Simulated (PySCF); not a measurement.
# C3H11B2N: results and run times by method

C3H11B2N (SMILES BN(B)C(C)C) has 17 atoms, and is taken here as neutral and with spin multiplicity 1. An NMR calculation at the PBE0/pcSseg-1 level (157 basis functions) needed 16 s in PySCF, on 1 thread of an Arm Neoverse V2. Every run below took under five minutes.

Neighbour distances include: C–N 1.48 Å, B–N 1.42 Å, C–C 1.52 Å, C–H 1.10 Å. NMR calculations, run with PySCF 2.14.0 (with in-house routines). Settings: density fitting. Each run used 1 thread of an Arm Neoverse V2.

| Method | Basis | Mean C shielding (ppm) | Mean H shielding (ppm) | HOMO–LUMO gap (eV) | Wall time | Notes |
| --- | --- | --- | --- | --- | --- | --- |
| PBE0 | pcSseg-1 (157 functions) | 146.5 | 28.14 | 7.40 | 16 s | continuum solvent, chloroform |
| ωB97X-D | pcSseg-2 (370 functions) | 145.2 | 28.30 | 11.13 | 85 s |  |

No ratio is drawn from the two times, since the runs differ in settings.

Times are wall-clock times, each measured once on a shared host, where other jobs can slow it. The results hold for the settings shown, and need not be converged.
